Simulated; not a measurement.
# C4H5F3Se: results and run times by method

C4H5F3Se (SMILES FC(F)(F)C1C[Se]C1) has 13 atoms, and is taken here as neutral and with spin multiplicity 1. A run at the CCSD(T)/def2-SVP level (155 basis functions) finished in 77 s, on 4 threads of an Arm Neoverse V1. Every run below took under five minutes.

Neighbour distances: C–Se 2.00 Å, C–F 1.34 to 1.35 Å, C–C 1.51 to 1.54 Å, C–H 1.10 Å. Single points, run with an electronic-structure code. Hardware for each run: 4 threads of an Arm Neoverse V1.

| Method | Basis | Energy (hartree) | Correlation energy (hartree) | HOMO–LUMO gap (eV) | Dipole (D) | Wall time | Notes |
| --- | --- | --- | --- | --- | --- | --- | --- |
| PBE0 | def2-SVPD (230 functions) | −2855.16322 | – | 5.47 | 1.00 | 9.6 s | also forces |
| MP2 | def2-TZVPP (335 functions) | −2854.40039 | −1.67511 | – | – | 13 s | 16 frozen orbitals |
| CCSD(T) | def2-SVP (155 functions) | −2853.28556 | −1.40499 | – | – | 77 s | 16 frozen orbitals |

No ratio to PBE0/def2-SVPD is drawn for MP2/def2-TZVPP or CCSD(T)/def2-SVP, since the runs differ in settings.

Another geometry was used too. Neighbour distances: C–Se 1.98 Å, C–F 1.34 Å, C–C 1.52 to 1.53 Å, C–H 1.09 Å. Single point, computed with an electronic-structure code. Settings: def2-SVP (155 functions); no search from other starts. r²SCAN-D4 took 2.7 s on 4 threads of an Arm Neoverse V1. Result: energy −2855.65434 hartree.

The CCSD(T)/def2-SVP run was launched with `dft run input.yaml --threads 4 --pin off --max-ram 7830MiB --events-out events.jsonl --progress --plain --runs-dir runs`.

Each time is the wall time of a single run on a shared host, where other jobs can slow it. The times of the program are those of a development build of December 2026. Unless noted, its times include a search for a lower state from other starts. The results hold for the settings shown, and need not be converged.
